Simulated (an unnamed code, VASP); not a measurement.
# The cost of calculations on Mo15AlS32

The system is a slab of composition Mo15AlS32. A run at the HSE06 level (48 atoms, 1×1×1 k mesh) finished in 59 s in the unnamed code, on one NVIDIA GB300 GPU and 8 threads of an Arm Neoverse V2.

Cell: 48 atoms, edges of 12.562, 12.562 and 18.000 Å, angles of 90°, 90° and 120°. Single point with forces, populations and analysis of states, computed with the unnamed code. Settings: plane waves to 420 eV with PAW; a 1×1×1 k mesh; spin-polarised. HSE06 took 59 s on one NVIDIA GB300 GPU and 8 threads of an Arm Neoverse V2. Result: largest force 0.386 eV/Å.

At one k point in this cell, the results of HSE06 may be off.

The cell is the same as above. Single point with forces, stress, populations and fields on a grid, computed with VASP 6.6.1. Settings: plane waves to 400 eV with PAW (Al, Mo_sv, S); a 1×1×1 k mesh; spin-polarised; PBEsol. Result: largest force 0.106 eV/Å, net moment 0.76 μB.

A busy host probably lengthened the run of PBEsol.

The HSE06 run was launched with `dft run in.yaml --threads 8 --pin off --max-ram 118750MiB --runs-dir r --events-out ev --progress --plain --backend cuda --devices 0,`.

Times are wall-clock times, each measured once on a shared host, where other jobs can slow it. Other jobs may have used the GPU too. The times of the unnamed code are those of a development build of December 2026. With spin, its times can include a search for a lower state. Results belong to these settings; their convergence is not shown here.
